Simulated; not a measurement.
# What PBE and r²SCAN cost for HfI4

The system is a crystal of composition HfI4. A relaxation of the atoms at the r²SCAN level (20 atoms, 4×4×3 k mesh) needed 16 min, on 4 threads of an Arm Neoverse N1.

Starting cell: 20 atoms, space group C2/c, edges of 8.603, 8.603 and 13.073 Å, angles of 108.1°, 108.1° and 89.8°, 43.46 Å³ per atom. Relaxations of the atoms, run with an electronic-structure code. Further output: populations and field gradients. Settings: a 4×4×3 k mesh; no spin polarisation. Hardware for each run: 4 threads of an Arm Neoverse N1.

| Method | Basis | Gap (eV) | Wall time | Notes |
| --- | --- | --- | --- | --- |
| PBE | PAW, 420 eV | 2.22 | 8.7 min | also fields on a grid |
| r²SCAN | PAW, 500 eV | 2.54 | 16 min |  |

No cost ratio is given, since the runs differ in settings.

The r²SCAN run was launched with `dft run input.yaml --threads 4 --pin off --max-ram 8192MiB --backend cpu --events-out ev --progress --plain --runs-dir out`.

Times are wall-clock times, each measured once on a host shared with other jobs, which makes it rough. The times of the program are those of a development build of December 2026. Gaps are read on the k mesh, which can miss the band edges. Results belong to these settings; their convergence is not shown here.
